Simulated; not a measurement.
What PBE and MP2 cost for As5

As5 has 5 atoms, and is taken here with a charge of +1 and with spin multiplicity 3, which need not be its ground state. A run at the MP2/def2-TZVP level (240 basis functions) needed 26 s, on 4 threads of an Arm Neoverse V2, building on an earlier run. Every run below took under a minute.

Neighbour distances: As–As 2.55 to 2.60 Å. Single points, computed with an electronic-structure code. Settings: unrestricted; no search from other starts. Each run used 4 threads of an Arm Neoverse V2.

Method     Basis                      Energy (hartree)  Correlation energy (hartree)  Wall time  Notes
BLYP-D4    def2-TZVP (240 functions)  −11179.48324      –                             8.0 s      started from an earlier run
PBE-D4     def2-TZVP (240 functions)  −11177.56243      –                             8.0 s      started from an earlier run
r²SCAN-D4  def2-TZVP (240 functions)  −11179.15825      –                             22 s       started from an earlier run
HF         STO-3G (90 functions)      −11046.31268      –                             3.0 s
PBE0-D4    def2-TZVP (240 functions)  −11177.85497      –                             18 s       started from an earlier run
MP2        def2-TZVP (240 functions)  −11172.07790      −1.28468                      26 s       45 frozen orbitals; started from an earlier run

No ratio to PBE-D4/def2-TZVP is drawn for r²SCAN-D4/def2-TZVP, PBE0-D4/def2-TZVP or MP2/def2-TZVP, because of a start from an earlier run. ⟨S²⟩ of the unrestricted determinant reaches 2.30, against 2.00 for a pure spin state.

The MP2/def2-TZVP run was launched with:
    dft run in.yaml --threads 4 --pin off --events-out ev --progress --plain --max-ram 4787MiB

Times are wall-clock times, each measured once on a shared host, where other jobs can slow it. The times of the program are those of a development build of December 2026. Results belong to these settings; their convergence is not shown here.
